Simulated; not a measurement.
# BGe2H4 at 3 levels of theory: results, times and hardware

BGe2H4 has 7 atoms, and is taken here as neutral and with spin multiplicity 2. A run at the CCSD(T)/def2-SVP level (98 basis functions) needed 27 s, on 2 threads of an Arm Neoverse V2. Every run below took under a minute.

Neighbour distances: Ge–Ge 2.44 Å, B–Ge 2.45 Å, Ge–H 1.75 Å, B–H 1.21 to 1.33 Å. Single points, run with an electronic-structure code. Settings: unrestricted. Hardware for each run: 2 threads of an Arm Neoverse V2.
- PBE0 (def2-TZVPD, 181 functions; also forces): 14 s; energy −4180.64511 hartree, dipole 1.07 D
- MP2 (def2-TZVPP, 183 functions; 19 frozen orbitals): 16 s; energy −4178.27238 hartree, correlation energy −0.60351 hartree
- CCSD(T) (def2-SVP, 98 functions; 19 frozen orbitals): 27 s; energy −4177.69298 hartree, correlation energy −0.58248 hartree

No ratio to PBE0/def2-TZVPD is drawn for MP2/def2-TZVPP or CCSD(T)/def2-SVP, since the runs differ in settings.

The CCSD(T)/def2-SVP run was launched with `dft run input.yaml --threads 2 --pin off --max-ram 4350MiB --events-out events.jsonl --progress --plain --runs-dir runs`.

Each time is the wall time of a single run on a shared host, where other jobs can slow it. The program was a development build of December 2026, and later builds may differ in speed. Unless noted, its times include a search for a lower state from other starts. The results hold for the settings shown, and need not be converged.
